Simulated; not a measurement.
# The cost of calculations on LiInGe

The system is a crystal of composition LiInGe. A relaxation of cell and atoms at the r²SCAN level (3 atoms, 12×12×12 k mesh) needed 74 s, on 1 thread of an Arm Neoverse V1.

Starting cell: 3 atoms, space group F-43m, edges of 4.464 Å, angles of 60°, 20.96 Å³ per atom. Relaxations of cell and atoms, run with an electronic-structure code. Settings: a 12×12×12 k mesh; no spin polarisation. Hardware for each run: 1 thread of an Arm Neoverse V1.
- PBE (plane waves to 420 eV with PAW): 43 s; relaxed volume 21.80 Å³/atom, no gap
- r²SCAN (plane waves to 500 eV with PAW): 74 s; relaxed volume 21.05 Å³/atom, no gap

No cost ratio is given, since the runs differ in settings.

The r²SCAN run was launched with `dft run input.yaml --threads 1 --pin off --max-ram 2560MiB --backend cpu --events-out ev --progress --plain --runs-dir out`.

Times are wall-clock times, each measured once on a shared host, where other jobs can slow it. The times of the program are those of a development build of December 2026. Results belong to these settings; their convergence is not shown here.
